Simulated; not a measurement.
Timings for C3H9FSn: HF and r²SCAN

C3H9FSn (SMILES C[CH](C)[SnH2][F]) has 14 atoms, and is taken here as neutral and with spin multiplicity 1. A run at the r²SCAN-D4/def2-SVP level (127 basis functions) took 5.4 s, on 2 threads of an Intel Xeon at 2.5 GHz (Skylake/Cascade Lake). Every run below took under ten seconds.

Neighbour distances include: Sn–F 1.97 Å, Sn–C 2.23 Å, C–C 1.51 Å, Sn–H 1.72 Å. Single points, computed with an electronic-structure code. Hardware for each run: 2 threads of an Intel Xeon at 2.5 GHz (Skylake/Cascade Lake).

Method     Basis                     Energy (hartree)  Wall time  Notes
r²SCAN-D4  def2-SVP (127 functions)  −433.67037        5.4 s      no search from other starts; core potential
HF         STO-3G (56 functions)     −6178.80190       1.9 s

No ratio is drawn from the two times, since the runs differ in settings.

The r²SCAN-D4/def2-SVP run was launched with:
    dft run input.yaml --threads 2 --pin off --max-ram 4350MiB --events-out events.jsonl --progress --plain --runs-dir runs

Each time is the wall time of a single run on a host shared with other jobs, which makes it rough. The times of the program are those of a development build of December 2026. Unless noted, its times include a search for a lower state from other starts. Results belong to these settings; their convergence is not shown here.
